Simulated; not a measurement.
# What PBE and B3LYP cost for BOClF

BOClF has 4 atoms, and is taken here with a charge of −1 and with spin multiplicity 1. A run at the B3LYP-D4/def2-TZVPPD level (168 basis functions) finished in 1.1 s, on 2 threads of an AMD EPYC 9R45 (Zen 5). Every run below took under ten seconds.

Neighbour distances: B–Cl 1.80 Å, B–F 1.34 Å. No bond of normal length joins O and BClF, which come within 1.87 Å. Single points, computed with an electronic-structure code. Settings: def2-TZVPPD (168 functions). Each run used 2 threads of an AMD EPYC 9R45 (Zen 5).

| Method | Energy (hartree) | HOMO–LUMO gap (eV) | Wall time |
| --- | --- | --- | --- |
| PBE-D4 | −659.72187 | – | 2.0 s |
| r²SCAN-D4 | −659.97675 | – | 2.9 s |
| B3LYP-D4 | −660.12479 | – | 1.1 s |
| PBE0-D4 | −659.72690 | 2.43 | 1.0 s |
| ωB97M-V | −660.01061 | – | 3.4 s |

At the same numerical settings on the same kind of machine, r²SCAN-D4 took about 1.4 times as long as PBE-D4, and ωB97M-V about 1.6 times.

The B3LYP-D4 run was launched with `dft run in.yaml --threads 2 --pin off --events-out ev --progress --plain --max-ram 4352MiB`.

Each time is the wall time of a single run on a host shared with other jobs, which makes it rough. The program was a development build of December 2026, and later builds may differ in speed. Unless noted, its times include a search for a lower state from other starts. Results belong to these settings; their convergence is not shown here.
